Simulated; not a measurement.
# Mg4 at 11 levels of theory: results, times and hardware

Mg4 has 4 atoms, and is taken here with a charge of +1 and with spin multiplicity 2. A run at the CCSD(T)/def2-TZVPP level (128 basis functions) finished in 1.7 min, on 4 threads of an Arm Neoverse V1, building on an earlier run. Every run below took under five minutes.

Neighbour distances: Mg–Mg 3.02 Å. Single points, computed with an electronic-structure code. Settings: unrestricted; started from an earlier run. Each run used 4 threads of an Arm Neoverse V1.

| Method | Basis | Energy (hartree) | Correlation energy (hartree) | Wall time | Notes |
| --- | --- | --- | --- | --- | --- |
| BLYP | def2-TZVP (128 functions) | −800.11733 | – | 2.3 s | no search from other starts |
| PBE | def2-TZVP (128 functions) | −799.60617 | – | 2.1 s | no search from other starts; also forces |
| r²SCAN | def2-TZVP (128 functions) | −799.97581 | – | 5.5 s | no search from other starts |
| HF | def2-TZVP (128 functions) | −798.23195 | – | 1.2 s | no search from other starts |
| B3LYP | def2-TZVP (128 functions) | −800.16723 | – | 2.7 s | no search from other starts |
| HSE06 | def2-TZVP (128 functions) | −799.65358 | – | 2.7 s | no search from other starts |
| PBE0 | def2-TZVP (128 functions) | −799.67408 | – | 5.5 s |  |
| PBE-QIDH | def2-TZVP (128 functions) | −799.52052 | – | 3.6 s | 4 frozen orbitals; no search from other starts |
| MP2 | def2-TZVP (128 functions) | −798.98252 | −0.75056 | 1.6 s | 4 frozen orbitals; no search from other starts |
| RPA@PBE | def2-TZVP (128 functions) | −799.39288 | −1.18789 | 3.2 s | 4 frozen orbitals; no search from other starts |
| CCSD(T) | def2-TZVPP (128 functions) | −799.04203 | −0.81008 | 1.7 min | 4 frozen orbitals; no search from other starts |

No ratio to PBE/def2-TZVP is drawn for the higher levels, since the runs differ in settings. ⟨S²⟩ of the unrestricted determinant reaches 1.01, against 0.75 for a pure spin state.

The CCSD(T)/def2-TZVPP run was launched with `dft run in.yaml --threads 4 --pin off --events-out ev --progress --plain --max-ram 3916MiB`.

Times are wall-clock times, each measured once on a host shared with other jobs, which makes it rough. The program was a development build of December 2026, and later builds may differ in speed. Unless noted, its times include a search for a lower state from other starts. Results belong to these settings; their convergence is not shown here.
